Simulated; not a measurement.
# How long does r²SCAN take for Zn5O3?

The system is a crystal of composition Zn5O3. A run at the r²SCAN level (8 atoms, 14×14×14 k mesh) took 3.7 min, on 1 thread of an Arm Neoverse V2. Every run below took under ten minutes.

Cell: 8 atoms, space group I4/mmm, edges of 10.197 Å, angles of 162.6°, 162.6° and 24.7°, 11.83 Å³ per atom. Single points with forces and stress, computed with an electronic-structure code. Settings: a 14×14×14 k mesh; no spin polarisation. Each one ran with 1 thread of an Arm Neoverse V2.

| Method | Basis | Gap (eV) | Pressure (GPa) | Largest force (eV/Å) | Wall time | Notes |
| --- | --- | --- | --- | --- | --- | --- |
| PBE | PAW, 420 eV | none | 0.0 | 0.002 | 5.7 min | also bands on a path, DOS, Bader charges, populations and fields on a grid |
| r²SCAN | PAW, 500 eV | none | −6.3 | 0.116 | 3.7 min |  |

No ratio is drawn from the two times, since the runs differ in settings.

The r²SCAN run was launched with `dft run input.yaml --threads 1 --pin off --max-ram 2560MiB --backend cpu --events-out ev --progress --plain --runs-dir out`.

Each time is the wall time of a single run on a shared host, where other jobs can slow it. The times of the program are those of a development build of December 2026. Results belong to these settings; their convergence is not shown here.
